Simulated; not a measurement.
# The cost of calculations on Cu31O16

The system is a supercell of composition Cu31O16. A run at the HSE06 level (47 atoms, 1×1×1 shifted k mesh) needed 76 s, on one NVIDIA H100 GPU and 4 threads of an AMD EPYC 7R13 (Zen 3). Every run below took under five minutes.

Cell: 47 atoms, edges of 8.445 Å, angles of 90°, 12.81 Å³ per atom. Single points with forces, populations and analysis of states, run with an electronic-structure code. Settings: a 1×1×1 shifted k mesh; spin-polarised; symmetry off. Each run used one NVIDIA H100 GPU and 4 threads of an AMD EPYC 7R13 (Zen 3).

| Method | Basis | Gap (eV) | Largest force (eV/Å) | Net moment (μB) | Wall time |
| --- | --- | --- | --- | --- | --- |
| r²SCAN | PAW, 500 eV | 0.16 | 0.057 | 1.00 | 7.9 s |
| HSE06 | PAW, 420 eV | 0.47 | 0.298 | 1.00 | 76 s |

No ratio is drawn from the two times, since the runs differ in settings. At one k point in this cell, the results of HSE06 may be off.

Starting cell: 47 atoms, edges of 8.445 Å, angles of 90°, 12.81 Å³ per atom. Its atoms' positions may differ from those above. Relaxation of the atoms, computed with an electronic-structure code. Further output: populations and analysis of states. Settings: plane waves to 420 eV with PAW; a 1×1×1 shifted k mesh; spin-polarised; symmetry off. HSE06 took 69 s on one NVIDIA GB200 GPU and 8 threads of an Arm Neoverse V2. Result: gap 0.53 eV, net moment 1.00 μB.

At one k point in this cell, the results of HSE06 may be off.

The HSE06 (single point) run was launched with `dft run in.yaml --threads 4 --pin off --max-ram 42750MiB --runs-dir r --events-out ev --progress --plain --backend cuda --devices 0, --max-vram 37GiB`.

Times are wall-clock times, each measured once on a shared host, where other jobs can slow it. Other jobs may have used the GPU too. The times of the program are those of a development build of December 2026. With spin, its times can include a search for a lower state. Gaps lie between the cell's highest filled and lowest empty level on the k mesh. The 1×1×1 mesh is coarse, and a denser one would cost more. The results hold for the settings shown, and need not be converged.
